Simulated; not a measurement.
# What HF and r²SCAN cost for C5H5NS2

C5H5NS2 (SMILES C=Nc1cscc1S) has 13 atoms, and is taken here as neutral and with spin multiplicity 1. A run at the r²SCAN-D4/def2-SVP level (145 basis functions) finished in 1.9 s, on 4 threads of an Arm Neoverse V2. Every run below took under ten seconds.

Neighbour distances include: C–S 1.71 to 1.76 Å, C–N 1.26 to 1.37 Å, C–C 1.36 to 1.44 Å, S–H 1.33 Å. Single points, run with an electronic-structure code. Each one ran with 4 threads of an Arm Neoverse V2.

| Method | Basis | Energy (hartree) | Wall time | Notes |
| --- | --- | --- | --- | --- |
| r²SCAN-D4 | def2-SVP (145 functions) | −1044.00565 | 1.9 s | no search from other starts |
| HF | STO-3G (53 functions) | −1029.95152 | 0.20 s |  |

No ratio is drawn from the two times, since the runs differ in settings.

The r²SCAN-D4/def2-SVP run was launched with `dft run input.yaml --threads 4 --pin off --max-ram 7830MiB --events-out events.jsonl --progress --plain --runs-dir runs`.

Times are wall-clock times, each measured once on a host shared with other jobs, which makes it rough. The times of the program are those of a development build of December 2026. Unless noted, its times include a search for a lower state from other starts. Results belong to these settings; their convergence is not shown here.
